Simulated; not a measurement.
# Timings for CH5FGaSi: PBE0, CCSD(T) and more

CH5FGaSi has 9 atoms, and is taken here with a charge of +1 and with spin multiplicity 1. A run at the CCSD(T)/def2-SVP level (103 basis functions) took 4.2 s, on 2 threads of an Intel Xeon 6975P-C (Granite Rapids). Every run below took under ten seconds.

Neighbour distances include: Ga–Si 2.81 Å, Ga–F 2.07 Å, Ga–C 1.94 Å, Si–F 1.75 Å. Single points, run with an electronic-structure code. Hardware for each run: 2 threads of an Intel Xeon 6975P-C (Granite Rapids).

| Method | Basis | Energy (hartree) | Correlation energy (hartree) | HOMO–LUMO gap (eV) | Wall time | Notes |
| --- | --- | --- | --- | --- | --- | --- |
| PBE0 | def2-TZVPD (219 functions) | −2354.64184 | – | 7.24 | 4.5 s | also forces |
| MP2 | def2-TZVPP (222 functions) | −2353.04048 | −0.75077 | – | 2.7 s | 16 frozen orbitals |
| CCSD(T) | def2-SVP (103 functions) | −2352.42912 | −0.66344 | – | 4.2 s | 16 frozen orbitals |

No ratio to PBE0/def2-TZVPD is drawn for MP2/def2-TZVPP or CCSD(T)/def2-SVP, since the runs differ in settings.

The CCSD(T)/def2-SVP run was launched with `dft run input.yaml --threads 2 --pin off --max-ram 4350MiB --events-out events.jsonl --progress --plain --runs-dir runs`.

Times are wall-clock times, each measured once on a host shared with other jobs, which makes it rough. The program was a development build of December 2026, and later builds may differ in speed. Unless noted, its times include a search for a lower state from other starts. The results hold for the settings shown, and need not be converged.
